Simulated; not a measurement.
# The cost of calculations on C2H6OSe

C2H6OSe (SMILES COC[SeH]) has 10 atoms, and is taken here as neutral and with spin multiplicity 1. A run at the CCSD(T)/def2-TZVPP level (225 basis functions) needed 1.8 min, on 4 threads of an Arm Neoverse V2. Every run below took under five minutes.

Neighbour distances: C–Se 1.98 Å, C–O 1.38 to 1.40 Å, Se–H 1.47 Å, C–H 1.09 to 1.10 Å. Single points, run with an electronic-structure code. Each run used 4 threads of an Arm Neoverse V2.

| Method | Basis | Energy (hartree) | Correlation energy (hartree) | HOMO–LUMO gap (eV) | Dipole (D) | Wall time | Notes |
| --- | --- | --- | --- | --- | --- | --- | --- |
| PBE-D4 | def2-TZVPP (225 functions) | −2556.09504 | – | 4.78 | 1.70 | 1.8 s | also forces |
| r²SCAN-D4 | def2-TZVPP (225 functions) | −2556.54231 | – | 5.34 | 1.81 | 3.5 s | also forces |
| PBE0-D4 | def2-TZVPP (225 functions) | −2556.18254 | – | 6.83 | – | 1.9 s |  |
| ωB97M-V | def2-TZVPP (225 functions) | −2556.43151 | – | 10.82 | 1.73 | 8.5 s | also forces |
| ωB97X-V | def2-TZVPP (225 functions) | −2556.37006 | – | 11.21 | – | 5.5 s |  |
| B2PLYP | def2-TZVPP (225 functions) | −2556.13433 | – | – | – | 3.8 s | 12 frozen orbitals |
| MP2 | def2-QZVPP (440 functions) | −2555.23647 | −1.21054 | – | – | 16 s | 12 frozen orbitals |
| CCSD(T) | def2-TZVPP (225 functions) | −2554.90291 | −0.93184 | – | – | 1.8 min | 12 frozen orbitals |

On like hardware and at like settings, r²SCAN-D4/def2-TZVPP took about 1.9 times as long as PBE-D4/def2-TZVPP, and ωB97M-V/def2-TZVPP about 4.7 times. No ratio to PBE-D4/def2-TZVPP is drawn for the other higher levels, since the runs differ in settings.

The CCSD(T)/def2-TZVPP run was launched with `dft run in.yaml --threads 4 --pin off --events-out ev --progress --plain --max-ram 10444MiB`.

Times are wall-clock times, each measured once on a shared host, where other jobs can slow it. The program was a development build of December 2026, and later builds may differ in speed. Unless noted, its times include a search for a lower state from other starts. The results hold for the settings shown, and need not be converged.
